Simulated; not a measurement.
# SrCaMgSi2O7: results and run times by method

The system is a periodic cell of composition SrCaMgSi2O7. A run at the r²SCAN level (24 atoms, 4×3×3 k mesh) took 81 s, on 1 thread of an Intel Xeon 6975P-C (Granite Rapids). Every run below took under five minutes.

Cell: 24 atoms, space group P2_1, edges of 5.128, 8.028 and 8.015 Å, angles of 90°, 91.2° and 90°, 13.74 Å³ per atom. Single points with forces, stress, populations and field gradients, run with an electronic-structure code. Settings: a 4×3×3 k mesh; no spin polarisation. Each one ran with 1 thread of an Intel Xeon 6975P-C (Granite Rapids).

| Method | Basis | Gap (eV) | Pressure (GPa) | Largest force (eV/Å) | Wall time |
| --- | --- | --- | --- | --- | --- |
| PBE | PAW, 420 eV | 4.47 | −0.5 | 0.144 | 42 s |
| r²SCAN | PAW, 500 eV | 5.05 | −4.5 | 0.501 | 81 s |

No cost ratio is given, since the runs differ in settings.

The r²SCAN run was launched with `dft run input.yaml --threads 1 --pin off --max-ram 2560MiB --backend cpu --events-out ev --progress --plain --runs-dir out`.

Times are wall-clock times, each measured once on a shared host, where other jobs can slow it. The program was a development build of December 2026, and later builds may differ in speed. Gaps are read on the k mesh, which can miss the band edges. Results belong to these settings; their convergence is not shown here.
